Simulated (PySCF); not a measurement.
# How long does B3LYP take for C4H7O?

C4H7O (SMILES [CH2]C(=O)CC) has 12 atoms, and is taken here as neutral and with spin multiplicity 2. A run at the B3LYP-D3(BJ)/def2-TZVP level (197 basis functions) finished in 14 s in PySCF, on 1 thread of an AMD EPYC 7B13 (Zen 3).

Neighbour distances: C–O 1.23 Å, C–C 1.44 to 1.52 Å, C–H 1.09 to 1.11 Å. Single points, run with PySCF 2.14.0 (with in-house routines). Settings: def2-TZVP (197 functions); unrestricted; density fitting. Hardware for each run: 1 thread of an AMD EPYC 7B13 (Zen 3).
- HF: 4.8 s; energy −230.46589 hartree, dipole 2.89 D
- B3LYP-D3(BJ): 14 s; energy −231.91873 hartree, dipole 2.92 D
- PBE0-D3(BJ): 15 s; energy −231.62950 hartree, dipole 2.91 D

With matching settings and hardware, B3LYP-D3(BJ) took about 2.8 times as long as HF. No ratio to HF is drawn for PBE0-D3(BJ), because of possibly different loads on the hosts.

Times are wall-clock times, each measured once on a host shared with other jobs, which makes it rough. Results belong to these settings; their convergence is not shown here.
